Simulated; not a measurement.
Timings for C4Cl6FeO4Si2: PBE, CCSD(T) and more

C4Cl6FeO4Si2 has 17 atoms, and is taken here as neutral and with spin multiplicity 1. A run at the CCSD(T)/def2-SVP level (287 basis functions) needed 25 s, on one NVIDIA H100 GPU and 2 threads of an AMD EPYC 7R13 (Zen 3), building on an earlier run. Every run below took under a minute.

Neighbour distances: Fe–Si 2.38 Å, Fe–C 1.80 Å, Si–Cl 2.08 to 2.09 Å, C–O 1.15 Å. Single points, computed with an electronic-structure code. Settings: no search from other starts; started from an earlier run. Each run used one NVIDIA H100 GPU and 2 threads of an AMD EPYC 7R13 (Zen 3).

Method     Basis                      Energy (hartree)  Correlation energy (hartree)  HOMO–LUMO gap (eV)  Wall time  Notes
PBE-D4     def2-SVP (287 functions)   −5054.06727       –                             4.35                2.2 s
r²SCAN-D4  def2-TZVP (589 functions)  −5057.55007       –                             4.76                3.7 s      density fitting
HF         def2-TZVP (589 functions)  −5048.65454       –                             11.49               2.6 s      density fitting
PBE0-D4    def2-SVP (287 functions)   −5054.25200       –                             6.46                3.5 s
MP2        def2-TZVP (589 functions)  −5052.32423       −3.66902                      –                   6.5 s      53 frozen orbitals
CCSD(T)    def2-SVP (287 functions)   −5049.73965       −2.95465                      –                   25 s       53 frozen orbitals

No ratio to PBE-D4/def2-SVP is drawn for the higher levels, because of different settings or a start from an earlier run.

The CCSD(T)/def2-SVP run was launched with:
    dft run in.yaml --threads 2 --pin off --events-out ev --progress --plain --max-ram 22528MiB --backend cuda --devices 0, --max-vram 18GiB

Times are wall-clock times, each measured once on a shared host, where other jobs can slow it. Other jobs may have used the GPU too. The program was a development build of December 2026, and later builds may differ in speed. Results belong to these settings; their convergence is not shown here.
